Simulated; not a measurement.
# C3H4ClFNa at 2 levels of theory: results, times and hardware

C3H4ClFNa has 10 atoms, and is taken here with a charge of +1 and with spin multiplicity 1. A run at the r²SCAN-D4/def2-SVP level (109 basis functions) took 2.5 s, on 2 threads of an Arm Neoverse V1.

Neighbour distances: C–Cl 1.61 Å, Na–F 1.81 Å, C–C 1.37 to 1.41 Å, C–H 1.07 to 1.12 Å. No bond of normal length joins C3H2Cl, NaF, H and H, which come within 0.81 Å. Single points, computed with an electronic-structure code. Each one ran with 2 threads of an Arm Neoverse V1.
- r²SCAN-D4 (def2-SVP, 109 functions; no search from other starts): 2.5 s; energy −838.18705 hartree
- HF (STO-3G, 42 functions): 0.16 s; energy −826.63908 hartree

No cost ratio is given, since the runs differ in settings.

The r²SCAN-D4/def2-SVP run was launched with `dft run input.yaml --threads 2 --pin off --max-ram 4350MiB --events-out events.jsonl --progress --plain --runs-dir runs`.

Times are wall-clock times, each measured once on a host shared with other jobs, which makes it rough. The times of the program are those of a development build of December 2026. Unless noted, its times include a search for a lower state from other starts. Results belong to these settings; their convergence is not shown here.
